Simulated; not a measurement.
# The cost of calculations on ThPt2B2C

The system is a crystal of composition ThPt2B2C. A run at the LC-ωPBE level (6 atoms, 6×6×6 k mesh) took 2.5 min, on 8 threads of an Arm Neoverse V1. Every run below took under five minutes.

Starting cell: 6 atoms, space group I4/mmm, edges of 6.107 Å, angles of 143.4°, 143.4° and 52.8°, 13.43 Å³ per atom. Relaxations at fixed volume, run with an electronic-structure code. Settings: an 8×8×8 k mesh; no spin polarisation. Each one ran with 8 threads of an Arm Neoverse V2.
- BLYP-D3(BJ) (plane waves to 420 eV with PAW): 6.4 s; no gap
- RPBE-D4 (plane waves to 420 eV with PAW): 5.2 s; no gap
- r²SCAN+rVV10 (plane waves to 500 eV with PAW): 12 s; no gap

No ratio to BLYP-D3(BJ) is drawn for r²SCAN+rVV10, since the runs differ in settings.

The cell is the same as at the start above. Single points with forces, stress and populations, run with an electronic-structure code. Settings: plane waves to 420 eV with PAW; a 6×6×6 k mesh; no spin polarisation. Hardware for each run: 8 threads of an Arm Neoverse V1.
- PBE (also fields on a grid): 1.4 s; no gap, pressure −0.3 GPa, largest force 0.032 eV/Å
- LC-ωPBE (also DOS): 2.5 min; no gap, pressure −8.2 GPa, largest force 0.029 eV/Å

No ratio is drawn from the two times, since the runs differ in settings.

The LC-ωPBE run was launched with `dft run input.yaml --threads 8 --pin off --max-ram 12288MiB --backend cpu --events-out ev --progress --plain --runs-dir out`.

Times are wall-clock times, each measured once on a shared host, where other jobs can slow it. The times of the program are those of a development build of December 2026. Results belong to these settings; their convergence is not shown here.
